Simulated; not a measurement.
# BeH4O2Cl2: results and run times by method

BeH4O2Cl2 has 9 atoms, and is taken here with a charge of +1 and with spin multiplicity 2. A run at the PBE0-D4/def2-TZVP level (179 basis functions) took 9.0 s, on 4 threads of an Arm Neoverse V2, building on an earlier run. Every run below took under ten seconds.

Neighbour distances: Be–Cl 1.96 Å, Be–O 1.75 Å, O–H 0.97 Å. Single points, computed with an electronic-structure code. Settings: def2-TZVP (179 functions); unrestricted; no search from other starts; started from an earlier run. Each one ran with 4 threads of an Arm Neoverse V2.
- PBE-D4: 3.2 s; energy −1087.38037 hartree
- r²SCAN-D4: 8.0 s; energy −1087.80066 hartree
- PBE0-D4: 9.0 s; energy −1087.45003 hartree

No ratio to PBE-D4 is drawn for r²SCAN-D4 or PBE0-D4, because of a start from an earlier run.

The PBE0-D4 run was launched with `dft run in.yaml --threads 4 --pin off --events-out ev --progress --plain --max-ram 3916MiB`.

Times are wall-clock times, each measured once on a shared host, where other jobs can slow it. The program was a development build of December 2026, and later builds may differ in speed. Results belong to these settings; their convergence is not shown here.
